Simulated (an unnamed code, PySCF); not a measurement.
# C4H9Br at 4 levels of theory: results, times and hardware

C4H9Br (SMILES CC(C)CBr) has 14 atoms, and is taken here as neutral and with spin multiplicity 1. A run at the CCSD(T)/def2-SVP level (133 basis functions) took 33 s in the unnamed code, on 2 threads of an Intel Xeon Platinum 8259CL (Cascade Lake).

Neighbour distances: C–Br 1.98 Å, C–C 1.53 Å, C–H 1.11 to 1.12 Å. Single points, run with the unnamed code. Each run used 2 threads of an Intel Xeon Platinum 8259CL (Cascade Lake).
- MP2 (def2-TZVPP, 298 functions; 13 frozen orbitals): 17 s; energy −2730.17835 hartree, correlation energy −0.98802 hartree
- CCSD(T) (def2-SVP, 133 functions; 13 frozen orbitals): 33 s; energy −2729.60188 hartree, correlation energy −0.89665 hartree

No ratio is drawn from the two times, since the runs differ in settings.

Another geometry was used too. Neighbour distances: C–Br 1.95 Å, C–C 1.52 to 1.53 Å, C–H 1.10 Å. TDDFT calculation with polarisability, run with PySCF 2.14.0 (with in-house routines). Settings: def2-SVPD (193 functions); density fitting; continuum solvent, cyclohexane; CAM-B3LYP (6 singlets). Result: lowest singlet excitation 6.24 eV, HOMO–LUMO gap 10.03 eV.

Another geometry was used too. Neighbour distances: C–Br 1.96 Å, C–C 1.52 to 1.53 Å, C–H 1.09 to 1.10 Å. Single point, run with the unnamed code. Settings: def2-SVP (133 functions); no search from other starts. r²SCAN-D4 took 5.1 s on 2 threads of an Arm Neoverse N1. Result: energy −2731.47159 hartree, HOMO–LUMO gap 6.31 eV.

The CCSD(T)/def2-SVP run was launched with `dft run input.yaml --threads 2 --pin off --max-ram 5220MiB --events-out events.jsonl --progress --plain --runs-dir runs`.

Each time is the wall time of a single run on a shared host, where other jobs can slow it. The unnamed code was a development build of December 2026, and later builds may differ in speed. Unless noted, its times include a search for a lower state from other starts. Results belong to these settings; their convergence is not shown here.
